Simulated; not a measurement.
# K3TaO3: results and run times by method

The system is a periodic cell of composition K3TaO3. A run at the r²SCAN level (14 atoms, 4×6×4 k mesh) took 8.5 min, on 1 thread of an AMD EPYC 7R43 (Zen 3). Every run below took under ten minutes.

Cell: 14 atoms, edges of 7.204, 5.823 and 8.265 Å, angles of 90°, 90.2° and 90°, 24.76 Å³ per atom. Single points, computed with an electronic-structure code. Settings: a 4×6×4 k mesh; no spin polarisation. Each run used 1 thread of an AMD EPYC 7R43 (Zen 3).
- PBE (plane waves to 420 eV with PAW; started from an earlier run; also analysis of states): 57 s; gap 1.49 eV
- r²SCAN (plane waves to 500 eV with PAW; also forces, stress, bands on a path, DOS and populations): 8.5 min; gap 1.76 eV, pressure −1.5 GPa, largest force 0.289 eV/Å

No ratio is drawn from the two times, since the runs differ in settings.

The r²SCAN run was launched with `dft run input.yaml --threads 1 --pin off --max-ram 2560MiB --backend cpu --events-out ev --progress --plain --runs-dir out`.

Each time is the wall time of a single run on a host shared with other jobs, which makes it rough. The times of the program are those of a development build of December 2026. Gaps are read on the k mesh, which can miss the band edges. The results hold for the settings shown, and need not be converged.
